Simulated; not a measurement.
The cost of calculations on SiO2

The system is a crystal of composition SiO2. A relaxation of cell and atoms at the r²SCAN level (12 atoms, 8×8×4 k mesh) needed 73 s, on 2 threads of an Arm Neoverse V2. Every run below took under five minutes.

Starting cell: 12 atoms, space group C2/m, edges of 5.527, 5.527 and 6.188 Å, angles of 104.7°, 104.7° and 36.4°, 9.01 Å³ per atom. Relaxation of cell and atoms, run with an electronic-structure code. Further output: fields on a grid. Settings: plane waves to 500 eV with PAW; an 8×8×4 k mesh; no spin polarisation. r²SCAN took 73 s on 2 threads of an Arm Neoverse V2. Result: relaxed volume 9.01 Å³/atom, gap 6.28 eV.

Starting cell: 9 atoms, space group C2/m, edges of 4.588, 4.588 and 4.741 Å, angles of 104.6°, 104.6° and 113.8°, 9.01 Å³ per atom. Relaxation of cell and atoms, run with an electronic-structure code. Settings: plane waves to 420 eV with PAW; a 6×6×6 k mesh; no spin polarisation. PBE took 70 s on 1 thread of an Intel Xeon Platinum 8259CL (Cascade Lake). Result: relaxed volume 9.01 Å³/atom, gap 5.73 eV.

The r²SCAN run was launched with:
    dft run input.yaml --threads 2 --pin off --max-ram 5120MiB --backend cpu --events-out ev --progress --plain --runs-dir out

Times are wall-clock times, each measured once on a shared host, where other jobs can slow it. The times of the program are those of a development build of December 2026. Gaps are read on the k mesh, which can miss the band edges. Results belong to these settings; their convergence is not shown here.
